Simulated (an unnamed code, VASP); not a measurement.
# The cost of calculations on Ga2AlAs3

The system is an interface cell of composition Ga2AlAs3. A run at the HSE06 level (6 atoms, 4×4×2 k mesh) took 28 min in VASP, with 1 MPI rank on an AMD EPYC (Zen 5).

Cell: 6 atoms, edges of 4.012, 4.012 and 9.795 Å, angles of 90°, 90° and 120°. Single points with forces, stress and fields on a grid, computed with VASP 6.6.1. Settings: plane waves to 400 eV with PAW (Al, As, Ga_d); no spin polarisation. Each run used 1 MPI rank on an AMD EPYC (Zen 5).

| Method | k mesh | Gap (eV) | Largest force (eV/Å) | Wall time |
| --- | --- | --- | --- | --- |
| PBEsol | 6×6×3 | 0.72 | 0.009 | 42 s |
| HSE06 | 4×4×2 | 1.65 | 0.074 | 28 min |

No cost ratio is given, since the runs differ in settings. The time of HSE06 includes a first step with PBE, which took 23 s.

The cell is the same as above. Single point with forces, populations and analysis of states, computed with the unnamed code. Settings: plane waves to 420 eV with PAW; a 4×4×2 k mesh; no spin polarisation. HSE06 result: gap 1.66 eV, largest force 0.067 eV/Å.

Each step of the HSE06 (VASP) run was launched with `mpirun -np 1 vasp_std > vasp.out`.

Each time is the wall time of a single run on a host shared with other jobs, which makes it rough. The unnamed code was a development build of December 2026. Gaps lie between the cell's highest filled and lowest empty level on the k mesh. The results hold for the settings shown, and need not be converged.
